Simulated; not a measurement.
How long does CCSD(T) take for TiSi5?

TiSi5 has 6 atoms, and is taken here as neutral and with spin multiplicity 1. A run at the CCSD(T)/def2-TZVP level (230 basis functions) took 2.2 min, on 4 threads of an Arm Neoverse V1, building on an earlier run. Every run below took under five minutes.

Neighbour distances: Ti–Si 2.39 to 2.53 Å, Si–Si 2.38 to 2.47 Å. Single points, computed with an electronic-structure code. Settings: no search from other starts. Each run used 4 threads of an Arm Neoverse V1.

Method     Basis                       Energy (hartree)  Correlation energy (hartree)  HOMO–LUMO gap (eV)  Dipole (D)  Wall time  Notes
PBE-D4     def2-TZVP (230 functions)   −2296.02865       –                             0.92                –           3.7 s      started from an earlier run
r²SCAN-D4  def2-TZVP (230 functions)   −2296.77832       –                             1.20                6.03        12 s       started from an earlier run; also forces
HF         STO-3G (63 functions)       −2267.57608       –                             7.06                –           0.45 s
LC-ωPBE    def2-TZVP (230 functions)   −2296.17383       –                             7.00                –           11 s       started from an earlier run
PBE0-D4    def2-TZVP (230 functions)   −2296.13175       –                             2.79                –           8.0 s      started from an earlier run
B2PLYP     def2-TZVP (230 functions)   −2296.15680       –                             –                   –           17 s       30 frozen orbitals; started from an earlier run
MP2        cc-pVTZ-DK (238 functions)  −2301.37300       −1.06135                      –                   –           47 s       30 frozen orbitals; also forces
RPA@PBE    def2-TZVP (230 functions)   −2294.35249       −1.54993                      –                   –           9.0 s      30 frozen orbitals; started from an earlier run
CCSD(T)    def2-TZVP (230 functions)   −2293.99865       −1.07448                      –                   –           2.2 min    30 frozen orbitals; started from an earlier run

No ratio to PBE-D4/def2-TZVP is drawn for the higher levels, because of different settings or a start from an earlier run. The T1 diagnostic reaches 0.072, so coupled cluster is less dependable here than usual.

The CCSD(T)/def2-TZVP run was launched with:
    dft run in.yaml --threads 4 --pin off --events-out ev --progress --plain --max-ram 4787MiB

Each time is the wall time of a single run on a host shared with other jobs, which makes it rough. The program was a development build of December 2026, and later builds may differ in speed. Results belong to these settings; their convergence is not shown here.
